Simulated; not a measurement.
The cost of calculations on C4H3CoO4Si

C4H3CoO4Si (SMILES [O+]#[C][Co-4]([SiH3])([C]#[O+])([C]#[O+])[C]#[O+]) has 13 atoms, and is taken here as neutral and with spin multiplicity 1. A run at the CCSD(T)/def2-TZVPP level (396 basis functions) took 44 s, on one NVIDIA H100 GPU and 4 threads of an AMD EPYC 7R13 (Zen 3). Every run below took under a minute.

Neighbour distances: Co–Si 2.33 Å, Co–C 1.78 Å, C–O 1.13 to 1.14 Å, Si–H 1.49 Å. Single points, computed with an electronic-structure code. Hardware for each run: one NVIDIA H100 GPU and 4 threads of an AMD EPYC 7R13 (Zen 3).

Method        Basis                       Energy (hartree)  Correlation energy (hartree)  HOMO–LUMO gap (eV)  Dipole (D)  Wall time  Notes
LDA           def2-TZVPP (396 functions)  −2120.53921       –                             4.08                –           4.6 s
revPBE-D4     def2-TZVPP (396 functions)  −2127.49866       –                             4.07                –           4.3 s
B97M-V        def2-TZVPP (396 functions)  −2127.23734       –                             4.36                –           12 s
r²SCAN-D4     def2-TZVPP (396 functions)  −2127.46380       –                             4.39                0.22        6.5 s      also forces
CAM-B3LYP-D4  def2-TZVPP (396 functions)  −2127.59277       –                             8.92                –           6.5 s
HSE06-D4      def2-TZVPP (396 functions)  −2126.78884       –                             5.65                –           6.5 s
PBE0-D4       def2-TZVPP (396 functions)  −2126.82237       –                             6.43                –           7.0 s
B2PLYP        def2-TZVPP (396 functions)  −2127.18580       –                             –                   –           9.0 s      18 frozen orbitals
MP2           def2-QZVPP (716 functions)  −2125.96524       −2.88422                      –                   –           16 s       18 frozen orbitals
RPA@PBE       def2-TZVPP (396 functions)  −2126.57001       −3.75140                      –                   –           7.0 s      18 frozen orbitals
CCSD(T)       def2-TZVPP (396 functions)  −2125.67276       −2.64643                      –                   –           44 s       18 frozen orbitals

No ratio to LDA/def2-TZVPP is drawn for the higher levels, because of different settings or a GPU on a shared host. The T1 diagnostic reaches 0.049, so coupled cluster is less dependable here than usual.

The CCSD(T)/def2-TZVPP run was launched with:
    dft run in.yaml --threads 4 --pin off --events-out ev --progress --plain --max-ram 66560MiB --backend cuda --devices 0, --max-vram 37GiB

Each time is the wall time of a single run on a shared host, where other jobs can slow it. Other jobs may have used the GPU too. The times of the program are those of a development build of December 2026. Unless noted, its times include a search for a lower state from other starts. The results hold for the settings shown, and need not be converged.
